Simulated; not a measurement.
What PBE and CCSD(T) cost for CH5ClSi

CH5ClSi has 8 atoms, and is taken here as neutral and with spin multiplicity 1. A run at the CCSD(T)/def2-TZVPP level (185 basis functions) needed 28 s, on 2 threads of an Arm Neoverse V2.

Neighbour distances: Si–C 1.70 Å, Cl–H 1.31 Å, Si–H 1.48 Å, C–H 1.08 Å. No bond of normal length joins CH4Si and HCl, which come within 2.14 Å. Single points, computed with an electronic-structure code. Hardware for each run: 2 threads of an Arm Neoverse V2.

Method     Basis                       Energy (hartree)  Correlation energy (hartree)  HOMO–LUMO gap (eV)  Wall time  Notes
BLYP-D4    def2-TZVPP (185 functions)  −790.77105        –                             –                   1.5 s
PBE-D4     def2-TZVPP (185 functions)  −790.39339        –                             –                   1.4 s
B97M-V     def2-TZVPP (185 functions)  −790.59446        –                             –                   6.5 s
r²SCAN-D4  def2-TZVPP (185 functions)  −790.70319        –                             –                   3.1 s
B3LYP-D4   def2-TZVPP (185 functions)  −790.84151        –                             –                   1.7 s
PBE0-D4    def2-TZVPP (185 functions)  −790.46295        –                             5.36                2.0 s
ωB97M-V    def2-TZVPP (185 functions)  −790.70752        –                             –                   6.5 s
PBE-QIDH   def2-TZVPP (185 functions)  −790.28270        –                             –                   3.5 s      11 frozen orbitals
MP2        def2-QZVPP (347 functions)  −789.75508        −0.54604                      –                   12 s       11 frozen orbitals
RPA@PBE    def2-TZVPP (185 functions)  −790.03713        −0.88902                      –                   4.0 s      11 frozen orbitals
CCSD(T)    def2-TZVPP (185 functions)  −789.76250        −0.57736                      –                   28 s       11 frozen orbitals

At the same numerical settings on the same kind of machine, PBE-QIDH/def2-TZVPP took about 2.4 times as long as PBE-D4/def2-TZVPP, RPA@PBE/def2-TZVPP about 2.7 times and CCSD(T)/def2-TZVPP about 19 times. No ratio to PBE-D4/def2-TZVPP is drawn for MP2/def2-QZVPP, since the runs differ in settings.

The CCSD(T)/def2-TZVPP run was launched with:
    dft run in.yaml --threads 2 --pin off --events-out ev --progress --plain --max-ram 4352MiB

Each time is the wall time of a single run on a shared host, where other jobs can slow it. The times of the program are those of a development build of December 2026. Unless noted, its times include a search for a lower state from other starts. Results belong to these settings; their convergence is not shown here.
